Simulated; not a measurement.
# Ti3Cu2SnP6O24 at 2 levels of theory: results, times and hardware

The system is a periodic cell of composition Ti3Cu2SnP6O24. A run at the r²SCAN level (36 atoms, 3×3×3 k mesh) took 1.9 min, on 1 thread of an Intel Xeon 6975P-C (Granite Rapids). Every run below took under five minutes.

Cell: 36 atoms, space group R3, edges of 8.706 Å, angles of 59.9°, 12.92 Å³ per atom. Single points with forces, stress, populations and field gradients, run with an electronic-structure code. Settings: a 3×3×3 k mesh; no spin polarisation. Hardware for each run: 1 thread of an Intel Xeon 6975P-C (Granite Rapids).

| Method | Basis | Gap (eV) | Pressure (GPa) | Largest force (eV/Å) | Wall time | Notes |
| --- | --- | --- | --- | --- | --- | --- |
| PBE | PAW, 420 eV | 0.59 | 0.6 | 0.327 | 54 s |  |
| r²SCAN | PAW, 500 eV | 0.64 | −5.0 | 0.294 | 1.9 min | also fields on a grid |

No cost ratio is given, since the runs differ in settings.

The r²SCAN run was launched with `dft run input.yaml --threads 1 --pin off --max-ram 2560MiB --backend cpu --events-out ev --progress --plain --runs-dir out`.

Times are wall-clock times, each measured once on a shared host, where other jobs can slow it. The program was a development build of December 2026, and later builds may differ in speed. Gaps are read on the k mesh, which can miss the band edges. The results hold for the settings shown, and need not be converged.
